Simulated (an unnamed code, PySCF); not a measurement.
# C3H7BO at 3 levels of theory: results, times and hardware

C3H7BO (SMILES BOCC=C) has 12 atoms, and is taken here as neutral and with spin multiplicity 1. A TDDFT calculation at the B97-2/aug-cc-pVDZ level (178 basis functions) finished in PySCF, on 1 thread of an Arm Neoverse V2.

Neighbour distances include: C–O 1.41 Å, B–O 1.32 Å, C–C 1.32 to 1.50 Å, C–H 1.08 to 1.10 Å. Single points, computed with the unnamed code. Each run used 2 threads of an Intel Xeon at 2.7 GHz.
- r²SCAN-D4 (def2-SVP, 105 functions; no search from other starts): 1.7 s; energy −218.29800 hartree
- HF (STO-3G, 32 functions): 0.18 s; energy −214.50070 hartree

Neighbour distances include: C–O 1.41 Å, B–O 1.32 Å, C–C 1.32 to 1.50 Å, C–H 1.08 to 1.10 Å. TDDFT calculation with polarisability, computed with PySCF 2.14.0 (with in-house routines). Settings: aug-cc-pVDZ (178 functions); density fitting; B97-2 (3 singlets and 5 triplets; Tamm–Dancoff). Result: lowest singlet excitation 6.17 eV, HOMO–LUMO gap 6.99 eV.

The r²SCAN-D4/def2-SVP run was launched with `dft run input.yaml --threads 2 --pin off --max-ram 4350MiB --events-out events.jsonl --progress --plain --runs-dir runs`.

Times are wall-clock times, each measured once on a host shared with other jobs, which makes it rough. The unnamed code was a development build of December 2026, and later builds may differ in speed. Unless noted, its times include a search for a lower state from other starts. The results hold for the settings shown, and need not be converged.
